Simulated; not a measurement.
# PNH4SO at 11 levels of theory: results, times and hardware

PNH4SO (SMILES NP(O)S) has 8 atoms, and is taken here as neutral and with spin multiplicity 1. A run at the CCSD(T)/def2-TZVPP level (202 basis functions) needed 80 s, on 2 threads of an Arm Neoverse V1. Every run below took under five minutes.

Neighbour distances include: P–S 2.13 Å, P–O 1.65 Å, P–N 1.67 Å, S–H 1.34 Å. Single points, run with an electronic-structure code. Each run used 2 threads of an Arm Neoverse V1.

| Method | Basis | Energy (hartree) | Correlation energy (hartree) | HOMO–LUMO gap (eV) | Dipole (D) | Wall time | Notes |
| --- | --- | --- | --- | --- | --- | --- | --- |
| LDA | def2-TZVPP (202 functions) | −868.44361 | – | 4.51 | – | 1.5 s |  |
| revPBE-D4 | def2-TZVPP (202 functions) | −871.90616 | – | 4.61 | – | 2.4 s |  |
| B97M-V | def2-TZVPP (202 functions) | −871.84119 | – | 5.11 | – | 10 s |  |
| r²SCAN-D4 | def2-TZVPP (202 functions) | −871.94694 | – | 5.05 | 2.22 | 6.0 s | also forces |
| HSE06-D4 | def2-TZVPP (202 functions) | −871.63934 | – | 5.87 | – | 4.0 s |  |
| PBE0-D4 | def2-TZVPP (202 functions) | −871.66001 | – | 6.65 | – | 3.7 s |  |
| r²SCANh-D4 | def2-TZVPP (202 functions) | −871.93483 | – | 5.81 | – | 6.5 s |  |
| PBE-QIDH | def2-TZVPP (202 functions) | −871.46464 | – | – | – | 6.5 s | 12 frozen orbitals |
| MP2 | def2-QZVPP (374 functions) | −870.92239 | −0.84894 | – | – | 20 s | 12 frozen orbitals |
| RPA@PBE | def2-TZVPP (202 functions) | −871.25480 | −1.26503 | – | – | 5.0 s | 12 frozen orbitals |
| CCSD(T) | def2-TZVPP (202 functions) | −870.89860 | −0.85375 | – | – | 80 s | 12 frozen orbitals |

With matching settings and hardware, PBE-QIDH/def2-TZVPP took about 4.3 times as long as LDA/def2-TZVPP, RPA@PBE/def2-TZVPP about 3.3 times and CCSD(T)/def2-TZVPP about 53 times. No ratio to LDA/def2-TZVPP is drawn for r²SCAN-D4/def2-TZVPP or MP2/def2-QZVPP, since the runs differ in settings.

The CCSD(T)/def2-TZVPP run was launched with `dft run in.yaml --threads 2 --pin off --events-out ev --progress --plain --max-ram 4352MiB`.

Times are wall-clock times, each measured once on a shared host, where other jobs can slow it. The times of the program are those of a development build of December 2026. Unless noted, its times include a search for a lower state from other starts. The results hold for the settings shown, and need not be converged.
